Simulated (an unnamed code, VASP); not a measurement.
# Mg2GeN3: results and run times by method

The system is a crystal of composition Mg2GeN3. A run at the r²SCAN level (12 atoms, 8×8×6 k mesh) finished in 50 s in the unnamed code, on 1 thread of an Intel Xeon 6975P-C (Granite Rapids).

Starting cell: 12 atoms, space group C2/m, edges of 5.261, 5.261 and 5.336 Å, angles of 99.5°, 99.5° and 120°, 10.05 Å³ per atom. Relaxation of cell and atoms, run with VASP 6.6.1. Settings: plane waves to 600 eV with PAW (Ge_d, Mg, N); an 8×8×6 k mesh; no spin polarisation; PBE. Result: relaxed volume 9.98 Å³/atom, no gap.

Another cell: 12 atoms, space group C2/m, edges of 5.258, 5.258 and 5.323 Å, angles of 99.5°, 99.5° and 120.1°, 10.01 Å³ per atom. Single point with forces and stress, run with the unnamed code. Settings: plane waves to 500 eV with PAW; an 8×8×6 k mesh; no spin polarisation. r²SCAN took 50 s on 1 thread of an Intel Xeon 6975P-C (Granite Rapids). Result: no gap, pressure −5.7 GPa, largest force 0.182 eV/Å.

The r²SCAN run was launched with `dft run input.yaml --threads 1 --pin off --max-ram 2560MiB --backend cpu --events-out ev --progress --plain --runs-dir out`.

Each time is the wall time of a single run on a host shared with other jobs, which makes it rough. The times of the unnamed code are those of a development build of December 2026. Results belong to these settings; their convergence is not shown here.
